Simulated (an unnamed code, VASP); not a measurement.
# Timings for NbAs: PBE and r²SCAN

The system is a crystal of composition NbAs. A run at the r²SCAN level (2 atoms, 18×18×14 k mesh) finished in 12 s in the unnamed code, on 1 thread of an AMD EPYC 9R45 (Zen 5).

Cell: 2 atoms, space group P-6m2, edges of 3.425, 3.425 and 3.488 Å, angles of 90°, 90° and 120°, 17.71 Å³ per atom. Single points with forces and stress, run with the unnamed code. Settings: an 18×18×14 k mesh; no spin polarisation. Each run used 1 thread of an AMD EPYC 9R45 (Zen 5).
- PBE (plane waves to 420 eV with PAW; also bands on a path, DOS, Bader charges, populations and fields on a grid): 21 s; no gap, pressure 0.0 GPa
- r²SCAN (plane waves to 500 eV with PAW): 12 s; no gap, pressure −1.4 GPa

No ratio is drawn from the two times, since the runs differ in settings.

Starting cell: 2 atoms, space group P-6m2, edges of 3.364 Å, angles of 90°, 90° and 120°, 16.49 Å³ per atom. Relaxation of cell and atoms, computed with VASP 6.6.1. Settings: plane waves to 600 eV with PAW (As, Nb_sv); a 6×6×6 k mesh; no spin polarisation; r²SCAN. Result: relaxed volume 17.59 Å³/atom, no gap.

The r²SCAN (unnamed code) run was launched with `dft run input.yaml --threads 1 --pin off --max-ram 2560MiB --backend cpu --events-out ev --progress --plain --runs-dir out`.

Times are wall-clock times, each measured once on a host shared with other jobs, which makes it rough. The times of the unnamed code are those of a development build of December 2026. Results belong to these settings; their convergence is not shown here.
